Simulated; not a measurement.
Timings for InGeSiH3: HF and r²SCAN

InGeSiH3 has 6 atoms, and is taken here as neutral and with spin multiplicity 1. A run at the r²SCAN-D4/def2-SVP level (91 basis functions) took 1.9 s, on 2 threads of an Intel Xeon Platinum 8259CL (Cascade Lake). Every run below took under ten seconds.

Neighbour distances: In–Si 2.98 Å, Ge–Si 2.73 Å, Ge–H 1.76 Å. No bond of normal length joins InGeSiH, H and H, which come within 2.20 Å. Single points, computed with an electronic-structure code. Hardware for each run: 2 threads of an Intel Xeon Platinum 8259CL (Cascade Lake).

Method     Basis                    Energy (hartree)  HOMO–LUMO gap (eV)  Wall time  Notes
r²SCAN-D4  def2-SVP (91 functions)  −2557.94418       0.65                1.9 s      no search from other starts; core potential
HF         STO-3G (57 functions)    −8021.56808       –                   1.5 s

No ratio is drawn from the two times, since the runs differ in settings.

The r²SCAN-D4/def2-SVP run was launched with:
    dft run input.yaml --threads 2 --pin off --max-ram 4350MiB --events-out events.jsonl --progress --plain --runs-dir runs

Times are wall-clock times, each measured once on a host shared with other jobs, which makes it rough. The program was a development build of December 2026, and later builds may differ in speed. Unless noted, its times include a search for a lower state from other starts. Results belong to these settings; their convergence is not shown here.
